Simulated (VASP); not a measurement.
# What PBE and r²SCAN cost for ReS2

The system is a slab of composition ReS2. A run at the r²SCAN level (3 atoms, 12×12×1 k mesh) finished in 9.4 min in VASP, with 1 MPI rank on an Intel Xeon.

Cell: 3 atoms, edges of 3.282, 3.282 and 32.000 Å, angles of 90°, 90° and 120°. Single points with forces and stress, run with VASP 6.6.1. Settings: a 12×12×1 k mesh; no spin polarisation. Each one ran with 1 MPI rank on an Intel Xeon.

| Method | Basis | Gap (eV) | Largest force (eV/Å) | Wall time |
| --- | --- | --- | --- | --- |
| PBE-D3(BJ) | PAW (Re, S), 520 eV | none | 0.137 | 2.1 min |
| r²SCAN | PAW (Re, S), 580 eV | none | 0.077 | 9.4 min |

No ratio is drawn from the two times, since the runs differ in settings. The time of r²SCAN includes a first step with PBE, which took 3.1 min.

Each step of the r²SCAN run was launched with `mpirun -np 1 vasp_std > vasp.out`.

Times are wall-clock times, each measured once on a shared host, where other jobs can slow it. The results hold for the settings shown, and need not be converged.
